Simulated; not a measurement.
# NbN3H6O: results and run times by method

NbN3H6O has 11 atoms, and is taken here as neutral and with spin multiplicity 1. A run at the CCSD(T)/def2-SVP level (117 basis functions) finished in 32 s, on 2 threads of an Arm Neoverse V1. Every run below took under a minute.

Neighbour distances: Nb–O 2.25 Å, Nb–N 1.67 to 2.01 Å, O–H 0.96 to 0.97 Å, N–H 1.02 Å. Single points, computed with an electronic-structure code. Settings: core potential. Each one ran with 2 threads of an Arm Neoverse V1.
- MP2 (def2-TZVPP, 264 functions; 4 frozen orbitals): 8.4 s; energy −299.63893 hartree, correlation energy −1.40481 hartree
- CCSD(T) (def2-SVP, 117 functions; 4 frozen orbitals): 32 s; energy −299.02963 hartree, correlation energy −1.11173 hartree

No ratio is drawn from the two times, since the runs differ in settings.

The CCSD(T)/def2-SVP run was launched with `dft run input.yaml --threads 2 --pin off --max-ram 5220MiB --events-out events.jsonl --progress --plain --runs-dir runs`.

Each time is the wall time of a single run on a host shared with other jobs, which makes it rough. The times of the program are those of a development build of December 2026. Unless noted, its times include a search for a lower state from other starts. Results belong to these settings; their convergence is not shown here.
